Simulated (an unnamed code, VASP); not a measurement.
# SiSb: results and run times by method

The system is a crystal of composition SiSb. A run at the r²SCAN level (2 atoms, 10×10×10 k mesh) took 52 s in VASP, with 1 MPI rank on an Intel Xeon.

Starting cell: 2 atoms, space group Pm-3m, edges of 4.535 Å, angles of 90°, 46.64 Å³ per atom. Relaxation of cell and atoms, computed with the unnamed code. Settings: plane waves to 420 eV with PAW; a 4×4×4 k mesh; no spin polarisation; PBE. Result: relaxed volume 21.10 Å³/atom, no gap.

Another cell: 2 atoms, space group Pm-3m, edges of 3.491 Å, angles of 90°, 21.27 Å³ per atom. Single point, run with VASP 6.6.1. Settings: plane waves to 550 eV with PAW (Sb, Si); a 10×10×10 k mesh; no spin polarisation. r²SCAN took 52 s with 1 MPI rank on an Intel Xeon. Result: no gap, pressure −0.7 GPa.

The time of r²SCAN includes a first step with PBE, which took 11 s.

Each step of the r²SCAN run was launched with `mpirun -np 1 vasp_std > vasp.out`.

Times are wall-clock times, each measured once on a host shared with other jobs, which makes it rough. The unnamed code was a development build of December 2026. The results hold for the settings shown, and need not be converged.
